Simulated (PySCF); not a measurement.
# How long does PBE0 take for C5H6ClF?

C5H6ClF (SMILES FCC=CC=CCl) has 13 atoms, and is taken here as neutral and with spin multiplicity 1. An NMR calculation at the PBE0/pcSseg-1 level (156 basis functions) needed 16 s in PySCF, on 1 thread of an Arm Neoverse V1.

Neighbour distances: C–Cl 1.71 Å, C–F 1.37 Å, C–C 1.33 to 1.49 Å, C–H 1.08 to 1.10 Å. NMR calculation with field gradients, computed with PySCF 2.14.0 (with in-house routines). Settings: pcSseg-1 (156 functions); density fitting; continuum solvent, acetonitrile. PBE0 took 16 s on 1 thread of an Arm Neoverse V1. Result: mean C shielding 60.2 ppm, mean H shielding 25.44 ppm, HOMO–LUMO gap 5.64 eV.

Another geometry was used too. Neighbour distances: C–Cl 1.72 Å, C–F 1.37 Å, C–C 1.34 to 1.49 Å, C–H 1.08 to 1.10 Å. NMR calculation, run with PySCF 2.14.0 (with in-house routines). Settings: pcSseg-1 (156 functions); density fitting; continuum solvent, cyclohexane. KT3 took 12 s on 1 thread of an Arm Neoverse V1. Result: mean C shielding 69.2 ppm, mean H shielding 25.47 ppm, HOMO–LUMO gap 3.64 eV.

Times are wall-clock times, each measured once on a shared host, where other jobs can slow it. The results hold for the settings shown, and need not be converged.
